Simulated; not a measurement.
# Timings for C6H8O2: HF and r²SCAN

C6H8O2 (SMILES COCc1ccco1) has 16 atoms, and is taken here as neutral and with spin multiplicity 1. A run at the r²SCAN-D4/def2-SVP level (152 basis functions) finished in 1.9 s, on 4 threads of an Arm Neoverse V2. Every run below took under ten seconds.

Neighbour distances: C–O 1.34 to 1.41 Å, C–C 1.36 to 1.50 Å, C–H 1.07 to 1.10 Å. Single points, computed with an electronic-structure code. Each run used 4 threads of an Arm Neoverse V2.

| Method | Basis | Energy (hartree) | Wall time | Notes |
| --- | --- | --- | --- | --- |
| r²SCAN-D4 | def2-SVP (152 functions) | −383.35705 | 1.9 s | no search from other starts |
| HF | STO-3G (48 functions) | −376.74285 | 0.18 s |  |

No cost ratio is given, since the runs differ in settings.

The r²SCAN-D4/def2-SVP run was launched with `dft run input.yaml --threads 4 --pin off --max-ram 7830MiB --events-out events.jsonl --progress --plain --runs-dir runs`.

Times are wall-clock times, each measured once on a shared host, where other jobs can slow it. The program was a development build of December 2026, and later builds may differ in speed. Unless noted, its times include a search for a lower state from other starts. The results hold for the settings shown, and need not be converged.
